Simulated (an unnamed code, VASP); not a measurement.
# The cost of calculations on Sr2Sb3P

The system is a crystal of composition Sr2Sb3P. A relaxation of cell and atoms at the r²SCAN+rVV10 level (6 atoms, 6×6×4 k mesh) took 5.1 min in the unnamed code, on 2 threads of an AMD EPYC 7R13 (Zen 3).

Starting cell: 6 atoms, space group Pmm2, edges of 4.290, 4.987 and 8.483 Å, angles of 90°, 30.25 Å³ per atom. Relaxation of cell and atoms, run with the unnamed code. Settings: plane waves to 500 eV with PAW; a 6×6×4 k mesh; no spin polarisation. r²SCAN+rVV10 took 5.1 min on 2 threads of an AMD EPYC 7R13 (Zen 3). Result: relaxed volume 31.56 Å³/atom, no gap.

The cell is the same as at the start above. Single point with forces and stress, computed with VASP 6.6.1. Settings: plane waves to 500 eV with PAW (P, Sb, Sr_sv); a 6×4×2 k mesh; no spin polarisation; PBEsol. Result: no gap, pressure 0.2 GPa, largest force 0.052 eV/Å.

The r²SCAN+rVV10 run was launched with `dft run input.yaml --threads 2 --pin off --max-ram 29491MiB --backend cpu --events-out ev --progress --plain --runs-dir out`.

Times are wall-clock times, each measured once on a host shared with other jobs, which makes it rough. The times of the unnamed code are those of a development build of December 2026. Results belong to these settings; their convergence is not shown here.
